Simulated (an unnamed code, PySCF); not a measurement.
The cost of calculations on C2H7O2

C2H7O2 (SMILES OCC[OH2+]) has 11 atoms, and is taken here with a charge of +1 and with spin multiplicity 1. A run at the CCSD(T)/def2-SVP level (91 basis functions) needed 4.8 s in the unnamed code, on 1 thread of an Intel Xeon 6975P-C (Granite Rapids).

Neighbour distances: C–O 1.44 to 1.48 Å, C–C 1.53 Å, O–H 0.97 to 1.10 Å, C–H 1.10 Å. Single points, run with the unnamed code. Each one ran with 1 thread of an Intel Xeon 6975P-C (Granite Rapids).

Method   Basis                       Energy (hartree)  Correlation energy (hartree)  HOMO–LUMO gap (eV)  Wall time  Notes
PBE0     def2-TZVPD (217 functions)  −230.41344        –                             9.48                5.1 s      also forces
MP2      def2-TZVPP (222 functions)  −230.18509        −0.83510                      –                   3.9 s      4 frozen orbitals
CCSD(T)  def2-SVP (91 functions)     −229.80077        −0.72401                      –                   4.8 s      4 frozen orbitals

No ratio to PBE0/def2-TZVPD is drawn for MP2/def2-TZVPP or CCSD(T)/def2-SVP, since the runs differ in settings.

Another geometry was used too. Neighbour distances: C–O 1.43 to 1.46 Å, C–C 1.54 Å, O–H 0.97 to 1.10 Å, C–H 1.10 Å. Single points, computed with PySCF 2.14.0 (with in-house routines). Settings: def2-TZVP (166 functions); density fitting. Hardware for each run: 1 thread of an Arm Neoverse V1.

Method  Energy (hartree)  HOMO–LUMO gap (eV)
M06-L   −230.62211        8.06
HF      −229.34222        16.85
M06     −230.52698        9.57

The CCSD(T)/def2-SVP run was launched with:
    dft run input.yaml --threads 1 --pin off --max-ram 2610MiB --events-out events.jsonl --progress --plain --runs-dir runs

Times are wall-clock times, each measured once on a host shared with other jobs, which makes it rough. The unnamed code was a development build of December 2026, and later builds may differ in speed. Unless noted, its times include a search for a lower state from other starts. Results belong to these settings; their convergence is not shown here.
